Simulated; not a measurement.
# What PBE and CCSD(T) cost for CH3Al2

CH3Al2 has 6 atoms, and is taken here as neutral and with spin multiplicity 2. A run at the CCSD(T)/def2-TZVPP level (157 basis functions) needed 40 s, on 2 threads of an Arm Neoverse V2. Every run below took under a minute.

Neighbour distances: Al–C 1.94 to 1.98 Å, Al–H 1.61 Å, C–H 1.10 to 1.11 Å. Single points, computed with an electronic-structure code. Settings: def2-TZVPP (157 functions); unrestricted. Each one ran with 2 threads of an Arm Neoverse V2.
- PBE-D4: 3.9 s; energy −524.39755 hartree
- r²SCAN-D4: 10 s; energy −524.63892 hartree
- B3LYP-D4: 4.7 s; energy −524.78011 hartree
- PBE0-D4: 4.9 s; energy −524.44644 hartree
- ωB97M-V: 13 s; energy −524.66310 hartree
- CCSD(T) (11 frozen orbitals): 40 s; energy −523.75501 hartree, correlation energy −0.33809 hartree

No ratio to PBE-D4 is drawn for the higher levels, because of different settings or searches for a lower state.

The CCSD(T) run was launched with `dft run in.yaml --threads 2 --pin off --events-out ev --progress --plain --max-ram 4352MiB`.

Times are wall-clock times, each measured once on a shared host, where other jobs can slow it. The program was a development build of December 2026, and later builds may differ in speed. Unless noted, its times include a search for a lower state from other starts. The results hold for the settings shown, and need not be converged.
